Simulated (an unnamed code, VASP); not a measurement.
# Rb2TaCuSe4 at 3 levels of theory: results, times and hardware

The system is a crystal of composition Rb2TaCuSe4. A run at the HSE06 level (16 atoms, 2×2×2 k mesh) needed 7.8 min in the unnamed code, on 6 threads of an Intel Xeon Platinum 8259CL (Cascade Lake).

Cell: 16 atoms, space group Fddd, edges of 14.291, 12.764 and 7.610 Å, angles of 85.1°, 62.9° and 32°, 31.53 Å³ per atom. Single points with forces, stress, DOS, Bader charges, populations and fields on a grid, run with the unnamed code. Settings: no spin polarisation. Hardware for each run: 6 threads of an Intel Xeon Platinum 8259CL (Cascade Lake).
- r²SCAN (plane waves to 500 eV with PAW (an earlier set); 4×4×4 mesh; also bands on a path): 2.8 min; gap 2.25 eV, pressure 0.0 GPa, largest force 0.003 eV/Å
- HSE06 (plane waves to 420 eV with PAW (an earlier set); 2×2×2 mesh; also bands on a path): 7.8 min; gap 2.98 eV, pressure 0.4 GPa, largest force 0.176 eV/Å
- PBE0 (plane waves to 420 eV with PAW (an earlier set); 2×2×2 mesh): 3.6 min; gap 3.70 eV, pressure 0.3 GPa, largest force 0.174 eV/Å

No ratio to r²SCAN is drawn for HSE06 or PBE0, since the runs differ in settings.

The cell is the same as above. Single point with forces, stress and fields on a grid, run with VASP 6.6.1. Settings: plane waves to 520 eV with PAW (Cu, Rb_sv, Se, Ta_pv); a 2×2×2 k mesh; no spin polarisation; HSE06 (PRECFOCK = Fast). Result: gap 2.97 eV, pressure 0.2 GPa, largest force 0.220 eV/Å.

Starting cell: 16 atoms, space group Fddd, edges of 14.157, 12.661 and 7.538 Å, angles of 85°, 63° and 32°, 31.01 Å³ per atom. Relaxation of cell and atoms, computed with the unnamed code. Settings: plane waves to 500 eV with PAW (an earlier set); a 4×4×4 k mesh; no spin polarisation. r²SCAN took 3.4 min on 6 threads of an Intel Xeon Platinum 8259CL (Cascade Lake). Result: relaxed volume 31.53 Å³/atom, gap 2.25 eV.

The HSE06 (unnamed code) run was launched with `dft run input.yaml --threads 6 --pin off --max-ram 14336MiB --backend cpu --events-out ev --progress --plain --runs-dir out`.

Times are wall-clock times, each measured once on a shared host, where other jobs can slow it. The times of the unnamed code are those of a development build of December 2026. Gaps are read on the k mesh, which can miss the band edges. The results hold for the settings shown, and need not be converged.
